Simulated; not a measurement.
# In2Se3 at 6 levels of theory: results, times and hardware

In2Se3 has 5 atoms, and is taken here as neutral and with spin multiplicity 5, which need not be its ground state. A run at the MP2/def2-TZVP level (244 basis functions) needed 44 s, on 4 threads of an Arm Neoverse V1, building on an earlier run. Every run below took under a minute.

Neighbour distances: In–Se 2.89 Å, Se–Se 2.94 Å. Single points, computed with an electronic-structure code. Settings: unrestricted; no search from other starts. Each one ran with 4 threads of an Arm Neoverse V1.

| Method | Basis | Energy (hartree) | Correlation energy (hartree) | Wall time | Notes |
| --- | --- | --- | --- | --- | --- |
| PBE-D4 | def2-TZVP (244 functions) | −7583.96963 | – | 11 s | core potential; started from an earlier run |
| r²SCAN-D4 | def2-TZVP (244 functions) | −7585.12560 | – | 25 s | core potential; started from an earlier run |
| HF | STO-3G (108 functions) | −18486.43038 | – | 15 s |  |
| PBE0-D4 | def2-TZVP (244 functions) | −7584.17014 | – | 25 s | core potential; started from an earlier run |
| PBE-QIDH | def2-TZVP (244 functions) | −7582.77681 | – | 50 s | 35 frozen orbitals; core potential; started from an earlier run |
| MP2 | def2-TZVP (244 functions) | −7579.34276 | −1.30431 | 44 s | 35 frozen orbitals; core potential; started from an earlier run |

No ratio to PBE-D4/def2-TZVP is drawn for the higher levels, because of a start from an earlier run.

The MP2/def2-TZVP run was launched with `dft run in.yaml --threads 4 --pin off --events-out ev --progress --plain --max-ram 4787MiB`.

Times are wall-clock times, each measured once on a shared host, where other jobs can slow it. The program was a development build of December 2026, and later builds may differ in speed. The results hold for the settings shown, and need not be converged.
